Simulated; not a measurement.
What RPBE and r²SCAN cost for C2H5FSn

C2H5FSn has 9 atoms, and is taken here with a charge of +1 and with spin multiplicity 2. A run at the r²SCAN/x2c-TZVPPall level (223 basis functions) needed 3.3 s, on 4 threads of an AMD EPYC 9R45 (Zen 5). Every run below took under ten seconds.

Neighbour distances include: Sn–F 1.97 Å, Sn–C 2.59 Å, C–C 1.35 Å, Sn–H 1.79 Å. Single point, computed with an electronic-structure code. Settings: def2-mTZVPP (123 functions); unrestricted; scalar-relativistic; core potential. RPBE took 0.75 s on 4 threads of an AMD EPYC 9R45 (Zen 5). Result: energy −393.28398 hartree.

Another geometry was used too. Neighbour distances: Sn–F 1.87 Å, C–C 1.36 Å, Sn–H 1.92 Å, C–H 0.91 to 1.22 Å. No bond of normal length joins SnHF and C2H4, which come within 2.41 Å. The geometry need not be a minimum. Single point, run with an electronic-structure code. Settings: x2c-TZVPPall (223 functions); unrestricted. r²SCAN took 3.3 s on 4 threads of an AMD EPYC 9R45 (Zen 5). Result: energy −6355.43465 hartree.

The r²SCAN/x2c-TZVPPall run was launched with:
    dft run in.yaml --threads 4 --pin off --events-out ev --progress --plain --max-ram 10444MiB

Times are wall-clock times, each measured once on a shared host, where other jobs can slow it. The program was a development build of December 2026, and later builds may differ in speed. Unless noted, its times include a search for a lower state from other starts. The results hold for the settings shown, and need not be converged.
